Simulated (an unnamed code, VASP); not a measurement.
# How long does r²SCAN take for Mg3SnSe4?

The system is a crystal of composition Mg3SnSe4. A relaxation of cell and atoms at the r²SCAN+rVV10 level (8 atoms, 4×4×6 k mesh) needed 68 s in the unnamed code, on 4 threads of an Arm Neoverse V1.

Starting cell: 8 atoms, space group Cmmm, edges of 6.868, 6.868 and 3.963 Å, angles of 90°, 90° and 109.3°, 22.06 Å³ per atom. Relaxation of cell and atoms, run with the unnamed code. Settings: plane waves to 500 eV with PAW; a 4×4×6 k mesh; no spin polarisation. r²SCAN+rVV10 took 68 s on 4 threads of an Arm Neoverse V1. Result: relaxed volume 22.22 Å³/atom, gap 0.91 eV.

The cell is the same as at the start above. Single point with forces, stress and fields on a grid, run with VASP 6.6.1. Settings: plane waves to 600 eV with PAW (Mg, Se, Sn_d); a 4×4×6 k mesh; no spin polarisation. PBEsol result: gap 0.44 eV, pressure 0.0 GPa, largest force 0.008 eV/Å.

The r²SCAN+rVV10 run was launched with `dft run input.yaml --threads 4 --pin off --max-ram 4608MiB --backend cpu --events-out ev --progress --plain --runs-dir out`.

Each time is the wall time of a single run on a shared host, where other jobs can slow it. The unnamed code was a development build of December 2026, and later builds may differ in speed. Gaps are read on the k mesh, which can miss the band edges. The results hold for the settings shown, and need not be converged.
